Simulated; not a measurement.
# The cost of calculations on C3H11BSi

C3H11BSi (SMILES BC(C)[SiH2]C) has 16 atoms, and is taken here as neutral and with spin multiplicity 1. A run at the CCSD(T)/def2-TZVPP level (320 basis functions) finished in 17 min, on 4 threads of an Arm Neoverse V2.

Neighbour distances include: Si–C 1.87 to 1.92 Å, C–C 1.53 Å, B–C 1.53 Å, Si–H 1.49 Å. Single points, run with an electronic-structure code. Each run used 4 threads of an Arm Neoverse V2.

| Method | Basis | Energy (hartree) | Correlation energy (hartree) | HOMO–LUMO gap (eV) | Dipole (D) | Wall time | Notes |
| --- | --- | --- | --- | --- | --- | --- | --- |
| BLYP-D4 | def2-TZVPP (320 functions) | −435.25640 | – | 4.79 | – | 2.8 s |  |
| revPBE-D4 | def2-TZVPP (320 functions) | −435.26110 | – | 4.82 | – | 2.9 s |  |
| B97M-V | def2-TZVPP (320 functions) | −435.27787 | – | 5.33 | – | 11 s |  |
| r²SCAN-D4 | def2-TZVPP (320 functions) | −435.21370 | – | 5.33 | 0.95 | 6.5 s | also forces |
| HSE06-D4 | def2-TZVPP (320 functions) | −435.01383 | – | 6.13 | – | 4.1 s |  |
| PBE0-D4 | def2-TZVPP (320 functions) | −435.03152 | – | 6.91 | – | 3.8 s |  |
| r²SCAN0-D4 | def2-TZVPP (320 functions) | −435.20380 | – | 7.27 | – | 6.5 s |  |
| B2PLYP | def2-TZVPP (320 functions) | −435.06365 | – | – | – | 7.0 s | 9 frozen orbitals |
| MP2 | def2-QZVPP (628 functions) | −434.51377 | −0.81482 | – | – | 36 s | 9 frozen orbitals |
| RPA@PBE | def2-TZVPP (320 functions) | −434.99591 | −1.36669 | – | – | 7.5 s | 9 frozen orbitals |
| CCSD(T) | def2-TZVPP (320 functions) | −434.54888 | −0.86603 | – | – | 17 min | 9 frozen orbitals |

On like hardware and at like settings, B2PLYP/def2-TZVPP took about 2.5 times as long as BLYP-D4/def2-TZVPP, RPA@PBE/def2-TZVPP about 2.7 times and CCSD(T)/def2-TZVPP about 370 times. No ratio to BLYP-D4/def2-TZVPP is drawn for r²SCAN-D4/def2-TZVPP or MP2/def2-QZVPP, since the runs differ in settings.

The CCSD(T)/def2-TZVPP run was launched with `dft run in.yaml --threads 4 --pin off --events-out ev --progress --plain --max-ram 10444MiB`.

Each time is the wall time of a single run on a host shared with other jobs, which makes it rough. The program was a development build of December 2026, and later builds may differ in speed. Unless noted, its times include a search for a lower state from other starts. Results belong to these settings; their convergence is not shown here.
